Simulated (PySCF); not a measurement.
# What PBE and B3LYP cost for C4CeN4

C4CeN4 has 9 atoms, and is taken here as neutral and with spin multiplicity 1. A run at the B3LYP level (142 basis functions) took 6.9 s in PySCF, on 4 threads of an Arm Neoverse V1, building on an earlier run. Every run below took under ten seconds.

Neighbour distances: Ce–N 2.21 Å, Ce–C 3.41 Å, C–N 1.20 Å. Single points with forces, run with PySCF 2.14.0. Settings: Ce lcecp-2-SVP with ECP46, N def2-SVP, C def2-SVP (142 functions); density fitting; started from an earlier run. Each run used 4 threads of an Arm Neoverse V1.

| Method | Energy (hartree) | HOMO–LUMO gap (eV) | Wall time |
| --- | --- | --- | --- |
| PBE | −409.27401 | 2.93 | 6.5 s |
| B3LYP | −409.70379 | 4.92 | 6.9 s |
| PBE0 | −409.23705 | 5.33 | 6.9 s |
| ωB97X | −409.57450 | 9.98 | 9.4 s |

No ratio to PBE is drawn for B3LYP, PBE0 or ωB97X, because of a start from an earlier run.

The B3LYP run was launched with `OMP_NUM_THREADS=4 python run.py`.

Each time is the wall time of a single run on a host shared with other jobs, which makes it rough. The results hold for the settings shown, and need not be converged.
